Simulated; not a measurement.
# Sn23O47Cl: results and run times by method

The system is a supercell of composition Sn23O47Cl with a charge of −1 per cell. A run at the r²SCAN level (71 atoms, 1×1×1 k mesh) took 41 s, on 8 threads of an Intel Xeon at 2.5 GHz (Skylake/Cascade Lake).

Cell: 71 atoms, edges of 9.655, 9.655 and 9.714 Å, angles of 90°, 12.75 Å³ per atom. Single points with forces, computed with an electronic-structure code. Settings: a 1×1×1 k mesh; no spin polarisation.

| Method | Basis | Gap (eV) | Largest force (eV/Å) | Wall time | Hardware | Notes |
| --- | --- | --- | --- | --- | --- | --- |
| PBE | PAW (an earlier set), 420 eV | 0.11 | 0.017 | 9.1 s | 8 threads, Intel Xeon at 2.5 GHz (Skylake/Cascade Lake) | started from an earlier run |
| r²SCAN | PAW (an earlier set), 500 eV | 0.12 | 0.442 | 41 s | 8 threads, Intel Xeon at 2.5 GHz (Skylake/Cascade Lake) |  |
| r²SCAN | PAW (an earlier set), 500 eV | 0.12 | 0.440 | 2.1 s | 1 × NVIDIA H100 + 4 threads, AMD EPYC 7R13 (Zen 3) |  |

No ratio to PBE is drawn for r²SCAN (CPU) or r²SCAN (GPU), since the runs differ in hardware or settings.

The r²SCAN (CPU) run was launched with `dft run input.yaml --threads 8 --pin off --max-ram 19783MiB --backend cpu --events-out ev --progress --plain --runs-dir out`.

Each time is the wall time of a single run on a shared host, where other jobs can slow it. Other jobs may have used the GPU too. The program was a development build of December 2026, and later builds may differ in speed. Gaps lie between the cell's highest filled and lowest empty level on the k mesh. The results hold for the settings shown, and need not be converged.
